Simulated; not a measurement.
# BeF2 at 3 levels of theory: results, times and hardware

The system is a crystal of composition BeF2. A run at the HSE06 level (6 atoms, 6×6×6 k mesh) took 15 min, on 1 thread of an Arm Neoverse V2.

Cell: 6 atoms, space group I4/mcm, edges of 4.922 Å, angles of 101.6°, 101.6° and 126.7°, 14.24 Å³ per atom. Single points, computed with an electronic-structure code. Settings: plane waves to 420 eV with PAW; a 6×6×6 k mesh; no spin polarisation. Each run used 1 thread of an Arm Neoverse V2.

| Method | Gap (eV) | Pressure (GPa) | Largest force (eV/Å) | Wall time | Notes |
| --- | --- | --- | --- | --- | --- |
| PBE | 8.16 | – | – | 3.9 s | started from an earlier run; also analysis of states |
| PBEsol | 8.20 | −1.4 | 0.199 | 48 s | also forces, stress, bands on a path, DOS, Bader charges, populations and fields on a grid |
| HSE06 | 10.39 | −2.4 | 0.448 | 15 min | also forces, stress, bands on a path, DOS, populations and fields on a grid |

No ratio to PBE is drawn for HSE06, since the runs differ in settings. From PBE to HSE06 the gap goes from 8.16 to 10.39 eV.

The HSE06 run was launched with `dft run input.yaml --threads 1 --pin off --max-ram 2560MiB --backend cpu --events-out ev --progress --plain --runs-dir out`.

Times are wall-clock times, each measured once on a host shared with other jobs, which makes it rough. The program was a development build of December 2026, and later builds may differ in speed. Gaps are read on the k mesh, which can miss the band edges. Results belong to these settings; their convergence is not shown here.
